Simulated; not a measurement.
How long does CAM-B3LYP take for C3H7AlO2?

C3H7AlO2 (SMILES [OH][AlH][CH]1CCO1) has 13 atoms, and is taken here as neutral and with spin multiplicity 1. A geometry optimisation at the CAM-B3LYP/STO-3G level (41 basis functions) finished in 53 s, on 1 thread of an Intel Xeon Platinum 8259CL (Cascade Lake).

Neighbour distances at the start include: Al–O 1.78 Å, Al–C 1.99 Å, C–O 1.41 Å, C–C 1.52 to 1.53 Å. Geometry optimisations, run with an electronic-structure code.

Method     Basis                     Energy (hartree)  Dipole (D)  Wall time  Hardware
PBE-D4     def2-SVP (123 functions)  −510.68526        1.62        16 s       4 threads, AMD EPYC 9R45 (Zen 5)
CAM-B3LYP  STO-3G (41 functions)     −504.83008        1.60        53 s       1 thread, Intel Xeon Platinum 8259CL (Cascade Lake)

No cost ratio is given, since the runs differ in hardware and settings.

The CAM-B3LYP/STO-3G run was launched with:
    dft run input.yaml --threads 1 --pin off --max-ram 2048MiB --backend cpu --events-out ev --progress --plain --runs-dir out

Each time is the wall time of a single run on a shared host, where other jobs can slow it. The times of the program are those of a development build of December 2026. Unless noted, its times include a search for a lower state from other starts. Results belong to these settings; their convergence is not shown here.
